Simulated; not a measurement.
# RuPtAl2: results and run times by method

The system is a crystal of composition RuPtAl2. A relaxation of cell and atoms at the r²SCAN level (4 atoms, 14×14×14 k mesh) needed 74 s, on 1 thread of an Arm Neoverse V2.

Starting cell: 4 atoms, space group Fm-3m, edges of 4.283 Å, angles of 60°, 13.89 Å³ per atom. Relaxations of cell and atoms, run with an electronic-structure code. Settings: a 14×14×14 k mesh; no spin polarisation.

| Method | Basis | Relaxed volume (Å³/atom) | Gap (eV) | Wall time | Hardware |
| --- | --- | --- | --- | --- | --- |
| PBE | PAW, 420 eV | 13.87 | none | 45 s | 1 thread, Arm Neoverse N1 |
| r²SCAN | PAW, 500 eV | 13.55 | none | 74 s | 1 thread, Arm Neoverse V2 |

No cost ratio is given, since the runs differ in hardware and settings.

The r²SCAN run was launched with `dft run input.yaml --threads 1 --pin off --max-ram 2560MiB --backend cpu --events-out ev --progress --plain --runs-dir out`.

Each time is the wall time of a single run on a shared host, where other jobs can slow it. The program was a development build of December 2026, and later builds may differ in speed. Results belong to these settings; their convergence is not shown here.
